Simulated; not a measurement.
How long does r²SCAN take for LaBr3?

The system is a crystal of composition LaBr3. A run at the r²SCAN level (8 atoms, 4×6×4 k mesh) finished in 77 s, on 1 thread of an Arm Neoverse V1. Every run below took under five minutes.

Cell: 8 atoms, space group P2_1/m, edges of 8.422, 4.245 and 9.368 Å, angles of 90°, 108.4° and 90°, 39.72 Å³ per atom. Single points with forces and stress, computed with an electronic-structure code. Settings: a 4×6×4 k mesh; no spin polarisation. Each one ran with 1 thread of an Arm Neoverse V1.

Method  Basis        Gap (eV)  Pressure (GPa)  Largest force (eV/Å)  Wall time  Notes
PBE     PAW, 420 eV  2.98      0.0             0.002                 3.6 min    also bands on a path, DOS, Bader charges and populations
r²SCAN  PAW, 500 eV  3.51      −0.3            0.042                 77 s

No ratio is drawn from the two times, since the runs differ in settings.

The r²SCAN run was launched with:
    dft run input.yaml --threads 1 --pin off --max-ram 2560MiB --backend cpu --events-out ev --progress --plain --runs-dir out

Each time is the wall time of a single run on a host shared with other jobs, which makes it rough. The times of the program are those of a development build of December 2026. Gaps are read on the k mesh, which can miss the band edges. The results hold for the settings shown, and need not be converged.
